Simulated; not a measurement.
# The cost of calculations on B26As27

The system is a supercell of composition B26As27. A run at the HSE06 level (53 atoms, 1×1×1 shifted k mesh) needed 63 s, on one NVIDIA H100 GPU and 2 threads of an AMD EPYC 7R13 (Zen 3), building on an earlier run. Every run below took under five minutes.

Cell: 53 atoms, edges of 10.202 Å, angles of 60°, 14.17 Å³ per atom. Single points with forces, run with an electronic-structure code. Settings: spin-polarised; total moment held. Each run used one NVIDIA H100 GPU and 2 threads of an AMD EPYC 7R13 (Zen 3).
- r²SCAN (plane waves to 500 eV with PAW (an earlier set); 2×2×2 shifted mesh): 8.9 s; no gap, largest force 0.202 eV/Å, net moment 1.00 μB
- HSE06 (plane waves to 420 eV with PAW (an earlier set); 1×1×1 shifted mesh; started from an earlier run; also populations, field gradients and analysis of states): 63 s; largest force 0.774 eV/Å

No cost ratio is given, since the runs differ in settings. At one k point in this cell, the results of HSE06 may be off.

Each time is the wall time of a single run on a host shared with other jobs, which makes it rough. Other jobs may have used the GPU too. The times of the program are those of a development build of December 2026. With spin, its times can include a search for a lower state. The 1×1×1 mesh is coarse, and a denser one would cost more. The results hold for the settings shown, and need not be converged.
